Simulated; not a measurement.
# Timings for PdP2H2F6: PBE, RPA@PBE and more

PdP2H2F6 has 11 atoms, and is taken here as neutral and with spin multiplicity 1. A run at the RPA@PBE/def2-TZVP level (312 basis functions) needed 16 s, on 4 threads of an Arm Neoverse V2, building on an earlier run. Every run below took under a minute.

Neighbour distances: Pd–P 2.20 Å, P–F 1.58 Å, Pd–H 1.63 Å. Single points, computed with an electronic-structure code. Settings: def2-TZVP (312 functions); no search from other starts; core potential; started from an earlier run. Each one ran with 4 threads of an Arm Neoverse V2.

| Method | Energy (hartree) | Correlation energy (hartree) | HOMO–LUMO gap (eV) | Wall time | Notes |
| --- | --- | --- | --- | --- | --- |
| PBE-D4 | −1410.60273 | – | 3.74 | 4.6 s | also forces |
| r²SCAN-D4 | −1411.20759 | – | 4.16 | 8.5 s |  |
| HF | −1406.79882 | – | 10.93 | 7.0 s |  |
| CAM-B3LYP-D4 | −1411.29003 | – | 7.81 | 10 s |  |
| PBE0-D4 | −1410.60250 | – | 5.58 | 9.5 s |  |
| B2PLYP | −1410.72925 | – | – | 16 s | 16 frozen orbitals |
| MP2 | −1409.18505 | −2.38623 | – | 12 s | 16 frozen orbitals |
| RPA@PBE | −1410.08981 | −3.44623 | – | 16 s | 16 frozen orbitals |

No ratio to PBE-D4 is drawn for the higher levels, since the runs differ in settings.

The RPA@PBE run was launched with `dft run in.yaml --threads 4 --pin off --events-out ev --progress --plain --max-ram 4787MiB`.

Times are wall-clock times, each measured once on a host shared with other jobs, which makes it rough. The times of the program are those of a development build of December 2026. The results hold for the settings shown, and need not be converged.
